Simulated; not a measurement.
# The cost of calculations on MgGa63N64

The system is a supercell of composition MgGa63N64. A run at the HSE06 level (128 atoms, 1×1×1 shifted k mesh) took 3.9 min, on one NVIDIA GB200 GPU and 8 threads of an Arm Neoverse V2. Every run below took under five minutes.

Cell: 128 atoms, edges of 12.723 Å, angles of 60°, 11.38 Å³ per atom. Single point with forces, populations and analysis of states, run with an electronic-structure code. Settings: plane waves to 420 eV with PAW; a 1×1×1 shifted k mesh; spin-polarised; symmetry off. HSE06 took 3.9 min on one NVIDIA GB200 GPU and 8 threads of an Arm Neoverse V2. Result: gap 0.22 eV, largest force 0.215 eV/Å, net moment 1.00 μB.

At one k point in this cell, the results of HSE06 may be off.

Starting cell: 128 atoms, edges of 12.723 Å, angles of 60°, 11.38 Å³ per atom. Its atoms' positions may differ from those above. Relaxation of the atoms, computed with an electronic-structure code. Further output: populations. Settings: plane waves to 420 eV with PAW; a 1×1×1 shifted k mesh; spin-polarised; symmetry off. PBEsol took 8.1 s on one NVIDIA GB200 GPU and 8 threads of an Arm Neoverse V2. Result: no gap, net moment 0.88 μB.

The HSE06 run was launched with `dft run in.yaml --threads 8 --pin off --max-ram 118750MiB --runs-dir r --events-out ev --progress --plain --backend cuda --devices 0, --max-vram 170GiB`.

Times are wall-clock times, each measured once on a shared host, where other jobs can slow it. Other jobs may have used the GPU too. The times of the program are those of a development build of December 2026. With spin, its times can include a search for a lower state. Gaps lie between the cell's highest filled and lowest empty level on the k mesh. The 1×1×1 mesh is coarse, and a denser one would cost more. Results belong to these settings; their convergence is not shown here.
